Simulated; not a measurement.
# How long does BHLYP take for C3H9FSi?

C3H9FSi (SMILES CC[SiH2]CF) has 14 atoms, and is taken here as neutral and with spin multiplicity 3, which need not be its ground state. A run at the BHLYP/6-31++G** level (148 basis functions) finished in 14 s, on 4 threads of an Arm Neoverse V1. Every run below took under five minutes.

Neighbour distances include: Si–C 1.87 to 1.90 Å, C–F 1.40 Å, C–C 1.53 Å, Si–H 1.49 Å. Single points, run with an electronic-structure code. Hardware for each run: 4 threads of an Arm Neoverse V1.

| Method | Basis | Energy (hartree) | Correlation energy (hartree) | Wall time | Notes |
| --- | --- | --- | --- | --- | --- |
| BHLYP | 6-31++G** (148 functions) | −508.67488 | – | 14 s | unrestricted |
| CCSDT | STO-3G (38 functions) | −501.58659 | −0.26771 | 2.5 min | 9 frozen orbitals; restricted open-shell; scalar-relativistic |

No ratio is drawn from the two times, since the runs differ in settings.

The BHLYP/6-31++G** run was launched with `dft run in.yaml --threads 4 --pin off --events-out ev --progress --plain --max-ram 10444MiB`.

Times are wall-clock times, each measured once on a shared host, where other jobs can slow it. The program was a development build of December 2026, and later builds may differ in speed. Unless noted, its times include a search for a lower state from other starts. Results belong to these settings; their convergence is not shown here.
